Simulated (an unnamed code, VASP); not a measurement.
# What r²SCAN cost for RuS2

The system is a crystal of composition RuS2. A relaxation of cell and atoms at the r²SCAN+rVV10 level (6 atoms, 6×6×6 k mesh) finished in 66 s in the unnamed code, on 2 threads of an Arm Neoverse V2.

Starting cell: 6 atoms, space group I-42d, edges of 6.155 Å, angles of 132.7°, 132.7° and 69.1°, 20.58 Å³ per atom. Relaxation of cell and atoms, computed with the unnamed code. Settings: plane waves to 500 eV with PAW; a 6×6×6 k mesh; no spin polarisation. r²SCAN+rVV10 took 66 s on 2 threads of an Arm Neoverse V2. Result: relaxed volume 21.38 Å³/atom, no gap.

The cell is the same as at the start above. Single point with forces, stress and fields on a grid, computed with VASP 6.6.1. Settings: plane waves to 500 eV with PAW (Ru_pv, S); a 6×6×6 k mesh; no spin polarisation; PBEsol. Result: no gap, pressure −0.1 GPa, largest force 0.009 eV/Å.

The r²SCAN+rVV10 run was launched with `dft run input.yaml --threads 2 --pin off --max-ram 2211MiB --backend cpu --events-out ev --progress --plain --runs-dir out`.

Times are wall-clock times, each measured once on a host shared with other jobs, which makes it rough. The times of the unnamed code are those of a development build of December 2026. The results hold for the settings shown, and need not be converged.
